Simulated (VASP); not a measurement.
# Timings for SiO2: LDA and r²SCAN

The system is a crystal of composition SiO2. A relaxation of cell and atoms at the r²SCAN level (18 atoms, 6×6×4 k mesh) needed 82 min in VASP, with 4 MPI ranks on a virtual AMD Turin.

Starting cell: 18 atoms, space group P6_522, edges of 7.301, 7.301 and 7.005 Å, angles of 90°, 90° and 120°, 17.96 Å³ per atom. Relaxations of cell and atoms, run with VASP 6.6.1. Settings: a 6×6×4 k mesh; no spin polarisation.

| Method | Basis | Relaxed volume (Å³/atom) | Gap (eV) | Wall time | Hardware |
| --- | --- | --- | --- | --- | --- |
| LDA | PAW (O, Si), 600 eV | 17.84 | 5.65 | 32 min | 1 MPI rank, AMD EPYC (Zen 5) |
| r²SCAN | PAW (O, Si), 660 eV | 17.96 | 6.38 | 82 min | 4 MPI ranks, virtual AMD Turin |

No ratio is drawn from the two times, since the runs differ in hardware and settings. The time of r²SCAN includes a first relaxation with PBE, which took 25 min. A busy host probably lengthened the run of r²SCAN.

Each step of the r²SCAN run was launched with `mpirun -np 4 vasp_std > vasp.out`.

Each time is the wall time of a single run on a shared host, where other jobs can slow it. Gaps are read on the k mesh, which can miss the band edges. The results hold for the settings shown, and need not be converged.
